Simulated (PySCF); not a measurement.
# The cost of calculations on C8H8O

C8H8O (SMILES C=Cc1c(C2CC2)c1=O) has 17 atoms, and is taken here as neutral and with spin multiplicity 1. An NMR calculation at the PBE0/pcSseg-1 level (193 basis functions) took 59 s in PySCF, on 1 thread of an Arm Neoverse V1.

Neighbour distances: C–O 1.20 Å, C–C 1.33 to 1.52 Å, C–H 1.08 Å. NMR calculations, run with PySCF 2.14.0 (with in-house routines). Settings: density fitting. Each run used 1 thread of an Arm Neoverse V1.

| Method | Basis | Mean C shielding (ppm) | Mean H shielding (ppm) | HOMO–LUMO gap (eV) | Wall time | Notes |
| --- | --- | --- | --- | --- | --- | --- |
| LDA | pcSseg-1 (193 functions) | 79.5 | 27.90 | 2.34 | 36 s | also field gradients and a triplet excitation |
| BLYP | pcSseg-0 (97 functions) | 84.2 | 29.82 | 2.43 | 17 s |  |
| PBE0 | pcSseg-1 (193 functions) | 88.1 | 28.44 | 4.77 | 59 s | also field gradients, a triplet excitation and fields on a grid |

No ratio to LDA/pcSseg-1 is drawn for PBE0/pcSseg-1, since the runs differ in settings.

Times are wall-clock times, each measured once on a host shared with other jobs, which makes it rough. Results belong to these settings; their convergence is not shown here.
